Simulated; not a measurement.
# How long does CCSD(T) take for Si2H5S?

Si2H5S has 8 atoms, and is taken here with a charge of −1 and with spin multiplicity 1. A run at the CCSD(T)/def2-TZVPPD level (232 basis functions) needed 29 s, on 2 threads of an Intel Xeon 6975P-C (Granite Rapids). Every run below took under a minute.

Neighbour distances: Si–S 2.05 Å, Si–H 1.48 to 1.56 Å. No bond of normal length joins SiHS and SiH4, which come within 3.06 Å. Single points, run with an electronic-structure code. Settings: def2-TZVPPD (232 functions). Hardware for each run: 2 threads of an Intel Xeon 6975P-C (Granite Rapids).

| Method | Energy (hartree) | Correlation energy (hartree) | HOMO–LUMO gap (eV) | Wall time | Notes |
| --- | --- | --- | --- | --- | --- |
| PBE-D4 | −979.76876 | – | – | 1.9 s |  |
| r²SCAN-D4 | −980.15612 | – | – | 3.3 s |  |
| B3LYP-D4 | −980.32335 | – | – | 2.6 s |  |
| PBE0-D4 | −979.85640 | – | 3.40 | 2.5 s |  |
| ωB97M-V | −980.16249 | – | – | 7.0 s |  |
| CCSD(T) | −978.87119 | −0.52686 | – | 29 s | 15 frozen orbitals |

With matching settings and hardware, r²SCAN-D4 took about 1.8 times as long as PBE-D4, ωB97M-V about 3.8 times and CCSD(T) about 16 times.

The CCSD(T) run was launched with `dft run in.yaml --threads 2 --pin off --events-out ev --progress --plain --max-ram 4352MiB`.

Times are wall-clock times, each measured once on a shared host, where other jobs can slow it. The program was a development build of December 2026, and later builds may differ in speed. Unless noted, its times include a search for a lower state from other starts. The results hold for the settings shown, and need not be converged.
